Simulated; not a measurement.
# The cost of calculations on CH2B2

CH2B2 (SMILES B1=CB1) has 5 atoms, and is taken here as neutral and with spin multiplicity 1. A run at the CCSD(T)/def2-TZVPP level (121 basis functions) took 19 s, on 1 thread of an AMD EPYC (Zen 3). Every run below took under a minute.

Neighbour distances: B–C 1.37 to 1.61 Å, B–B 1.53 Å, C–H 1.09 Å, B–H 1.20 Å. Single points, computed with an electronic-structure code. Each run used 1 thread of an AMD EPYC (Zen 3).

| Method | Basis | Energy (hartree) | Correlation energy (hartree) | HOMO–LUMO gap (eV) | Dipole (D) | Wall time | Notes |
| --- | --- | --- | --- | --- | --- | --- | --- |
| PBE0 | def2-TZVPD (129 functions) | −88.77857 | – | 5.45 | 1.00 | 5.7 s | also forces |
| CCSD(T) | def2-TZVPP (121 functions) | −88.67858 | −0.39039 | – | – | 19 s | 3 frozen orbitals |

No ratio is drawn from the two times, since the runs differ in settings.

Another geometry was used too. Neighbour distances: B–C 1.39 to 1.57 Å, B–B 1.51 Å, C–H 1.07 Å, B–H 1.16 Å. Single point, run with an electronic-structure code. Settings: def2-SVP (52 functions); no search from other starts. r²SCAN-D4 took 1.9 s on 1 thread of an AMD EPYC (Zen 3). Result: energy −88.73931 hartree.

The CCSD(T)/def2-TZVPP run was launched with `dft run input.yaml --threads 1 --pin off --max-ram 2610MiB --events-out events.jsonl --progress --plain --runs-dir runs`.

Times are wall-clock times, each measured once on a shared host, where other jobs can slow it. The program was a development build of December 2026, and later builds may differ in speed. Unless noted, its times include a search for a lower state from other starts. Results belong to these settings; their convergence is not shown here.
